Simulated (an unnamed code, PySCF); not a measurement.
# SiPNH6 at 13 levels of theory: results, times and hardware

SiPNH6 (SMILES N[SiH2]P) has 9 atoms, and is taken here as neutral and with spin multiplicity 1. A run at the CCSD(T)/def2-TZVPP level (199 basis functions) took 39 s in the unnamed code, on 2 threads of an Arm Neoverse V2.

Neighbour distances include: Si–P 2.26 Å, Si–N 1.72 Å, P–H 1.42 Å, Si–H 1.49 Å. Single points, computed with the unnamed code. Each run used 2 threads of an Arm Neoverse V2.

| Method | Basis | Energy (hartree) | Correlation energy (hartree) | HOMO–LUMO gap (eV) | Dipole (D) | Wall time | Notes |
| --- | --- | --- | --- | --- | --- | --- | --- |
| BLYP-D4 | def2-TZVPP (199 functions) | −689.25607 | – | 5.16 | – | 2.0 s |  |
| revPBE-D4 | def2-TZVPP (199 functions) | −689.15121 | – | 5.22 | – | 1.9 s |  |
| B97M-V | def2-TZVPP (199 functions) | −689.10701 | – | 5.73 | – | 8.5 s |  |
| r²SCAN-D4 | def2-TZVPP (199 functions) | −689.19180 | – | 5.83 | 1.79 | 4.5 s | also forces |
| HSE06-D4 | def2-TZVPP (199 functions) | −688.94528 | – | 6.49 | – | 2.9 s |  |
| PBE0-D4 | def2-TZVPP (199 functions) | −688.96268 | – | 7.26 | – | 2.7 s |  |
| r²SCAN0-D4 | def2-TZVPP (199 functions) | −689.17779 | – | 7.67 | – | 4.5 s |  |
| PBE-QIDH | def2-TZVPP (199 functions) | −688.77934 | – | – | – | 4.5 s | 11 frozen orbitals |
| MP2 | def2-QZVPP (377 functions) | −688.25214 | −0.54050 | – | – | 15 s | 11 frozen orbitals |
| RPA@PBE | def2-TZVPP (199 functions) | −688.54190 | −0.89422 | – | – | 3.9 s | 11 frozen orbitals |
| CCSD(T) | def2-TZVPP (199 functions) | −688.26082 | −0.57128 | – | – | 39 s | 11 frozen orbitals |

At the same numerical settings on the same kind of machine, PBE-QIDH/def2-TZVPP took about 2.2 times as long as BLYP-D4/def2-TZVPP, RPA@PBE/def2-TZVPP about 2.0 times and CCSD(T)/def2-TZVPP about 20 times. No ratio to BLYP-D4/def2-TZVPP is drawn for r²SCAN-D4/def2-TZVPP or MP2/def2-QZVPP, since the runs differ in settings.

Another geometry was used too. Neighbour distances include: Si–P 2.26 Å, Si–N 1.73 Å, P–H 1.43 Å, Si–H 1.49 to 1.50 Å. NMR calculations, run with PySCF 2.14.0 (with in-house routines). Settings: pcSseg-2 (206 functions); density fitting. Each run used 1 thread of an Arm Neoverse V1.

| Method | Mean H shielding (ppm) | HOMO–LUMO gap (eV) |
| --- | --- | --- |
| PBE | 28.68 | 5.21 |
| B3LYP | 28.99 | 6.75 |

The CCSD(T)/def2-TZVPP run was launched with `dft run in.yaml --threads 2 --pin off --events-out ev --progress --plain --max-ram 4352MiB`.

Times are wall-clock times, each measured once on a shared host, where other jobs can slow it. The times of the unnamed code are those of a development build of December 2026. Unless noted, its times include a search for a lower state from other starts. Results belong to these settings; their convergence is not shown here.
